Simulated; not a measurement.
# Timings for B9: PBE, CCSD(T) and more

B9 has 9 atoms, and is taken here as neutral and with spin multiplicity 2. A run at the CCSD(T)/def2-SVP level (126 basis functions) needed 44 s, on 4 threads of an Arm Neoverse V2, building on an earlier run. Every run below took under a minute.

Neighbour distances: B–B 1.53 to 1.98 Å. Single points, computed with an electronic-structure code. Settings: unrestricted; no search from other starts. Each run used 4 threads of an Arm Neoverse V2.

| Method | Basis | Energy (hartree) | Correlation energy (hartree) | Wall time | Notes |
| --- | --- | --- | --- | --- | --- |
| PBE-D4 | def2-TZVP (279 functions) | −223.09820 | – | 7.5 s | started from an earlier run |
| r²SCAN-D4 | def2-TZVP (279 functions) | −223.29417 | – | 16 s | started from an earlier run |
| HF | 6-31G (81 functions) | −221.70653 | – | 1.0 s |  |
| B3LYP-D4 | 6-31G (81 functions) | −223.33004 | – | 2.2 s |  |
| PBE0-D4 | def2-TZVP (279 functions) | −223.12230 | – | 23 s | started from an earlier run |
| PBE-QIDH | def2-TZVP (279 functions) | −223.04917 | – | 20 s | 9 frozen orbitals; started from an earlier run |
| MP2 | def2-TZVP (279 functions) | −222.70484 | −0.84094 | 28 s | 9 frozen orbitals; started from an earlier run |
| RPA@PBE | def2-TZVP (279 functions) | −223.18026 | −1.38452 | 13 s | 9 frozen orbitals; started from an earlier run |
| CCSD(T) | def2-SVP (126 functions) | −222.42471 | −0.80151 | 44 s | 9 frozen orbitals; started from an earlier run |

On like hardware and at like settings, B3LYP-D4/6-31G took about 2.2 times as long as HF/6-31G. No ratio to HF/6-31G is drawn for the other higher levels, since the runs differ in settings. ⟨S²⟩ of the unrestricted determinant reaches 0.90, against 0.75 for a pure spin state.

The CCSD(T)/def2-SVP run was launched with `dft run in.yaml --threads 4 --pin off --events-out ev --progress --plain --max-ram 4787MiB`.

Times are wall-clock times, each measured once on a shared host, where other jobs can slow it. The times of the program are those of a development build of December 2026. Results belong to these settings; their convergence is not shown here.
